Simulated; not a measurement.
# The cost of calculations on GaAsH3

GaAsH3 has 5 atoms, and is taken here as neutral and with spin multiplicity 2. A run at the CCSDT(Q)/cc-pVTZ level (128 basis functions) took 55 s, on one NVIDIA H100 GPU and 2 threads of an AMD EPYC 7R13 (Zen 3).

Neighbour distances: Ga–As 2.43 Å, As–H 1.53 Å, Ga–H 1.57 Å. Single points, computed with an electronic-structure code. Settings: cc-pVTZ (128 functions); unrestricted.

| Method | Energy (hartree) | Correlation energy (hartree) | Dipole (D) | Wall time | Hardware | Notes |
| --- | --- | --- | --- | --- | --- | --- |
| PBE | −4161.93838 | – | – | 9.5 s | 1 × NVIDIA H100 + 2 threads, AMD EPYC 7R13 (Zen 3) |  |
| r²SCAN | −4162.55453 | – | 0.36 | 12 s | 1 × NVIDIA H100 + 2 threads, AMD EPYC 7R13 (Zen 3) | also forces |
| HF | −4159.26216 | – | – | 7.5 s | 1 thread, AMD EPYC 7R13 (Zen 3) |  |
| B3LYP | −4162.67496 | – | – | 8.5 s | 1 × NVIDIA H100 + 2 threads, AMD EPYC 7R13 (Zen 3) |  |
| PBE0 | −4162.04891 | – | 0.38 | 11 s | 1 × NVIDIA H100 + 2 threads, AMD EPYC 7R13 (Zen 3) | also forces |
| ωB97M-V | −4162.33622 | – | 0.38 | 18 s | 1 × NVIDIA H100 + 2 threads, AMD EPYC 7R13 (Zen 3) | also forces |
| B2PLYP | −4161.74398 | – | – | 12 s | 1 × NVIDIA H100 + 2 threads, AMD EPYC 7R13 (Zen 3) | 28 frozen orbitals |
| RPA@PBE | −4159.62108 | −0.40543 | – | 11 s | 1 × NVIDIA H100 + 2 threads, AMD EPYC 7R13 (Zen 3) | 28 frozen orbitals |
| CCSD(T) | −4159.50060 | −0.23844 | – | 16 s | 1 × NVIDIA H100 + 2 threads, AMD EPYC 7R13 (Zen 3) | 28 frozen orbitals; also forces |
| CCSDT(Q) | −4159.50212 | −0.23996 | – | 55 s | 1 × NVIDIA H100 + 2 threads, AMD EPYC 7R13 (Zen 3) | 28 frozen orbitals |

No ratio to PBE is drawn for the higher levels, because of different settings or searches for a lower state. CCSDT(Q) lies 1.52 millihartree below CCSD(T).

The CCSDT(Q) run was launched with `dft run in.yaml --threads 2 --pin off --events-out ev --progress --plain --max-ram 24576MiB --backend cuda --devices 0, --max-vram 18GiB`.

Times are wall-clock times, each measured once on a host shared with other jobs, which makes it rough. Other jobs may have used the GPU too. The times of the program are those of a development build of December 2026. Unless noted, its times include a search for a lower state from other starts. The results hold for the settings shown, and need not be converged.
